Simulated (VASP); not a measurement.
# ScSi15C16 at 3 levels of theory: results, times and hardware

The system is a supercell of composition ScSi15C16 with a charge of +1 per cell. A run at the HSE06 level (32 atoms, 1×1×1 shifted k mesh) took 2.9 min in VASP, with 1 MPI rank on an Intel Xeon (Emerald Rapids). Every run below took under five minutes.

Cell: 32 atoms, edges of 6.188, 6.188 and 10.129 Å, angles of 90°, 90° and 120°, 10.50 Å³ per atom. Single points with forces and stress, run with VASP 6.6.1. Settings: a 1×1×1 shifted k mesh; no spin polarisation; symmetry off. Each one ran with 1 MPI rank on an Intel Xeon (Emerald Rapids).
- PBE (plane waves to 520 eV with PAW (C, Sc_sv, Si)): 51 s; largest force 0.030 eV/Å
- r²SCAN (plane waves to 580 eV with PAW (C, Sc_sv, Si); also fields on a grid): 3.4 min; largest force 0.270 eV/Å
- HSE06 (plane waves to 520 eV with PAW (C, Sc_sv, Si); PRECFOCK = Fast): 2.9 min; largest force 0.185 eV/Å

On like hardware and at like settings, HSE06 took about 3.4 times as long as PBE. No ratio to PBE is drawn for r²SCAN, since the runs differ in settings. The times of r²SCAN and HSE06 include a first step with PBE, which took 56 s and 46 s.

Each step of the HSE06 run was launched with `mpirun -np 1 vasp_std > vasp.out`.

Each time is the wall time of a single run on a host shared with other jobs, which makes it rough. The 1×1×1 mesh is coarse, and a denser one would cost more. Results belong to these settings; their convergence is not shown here.
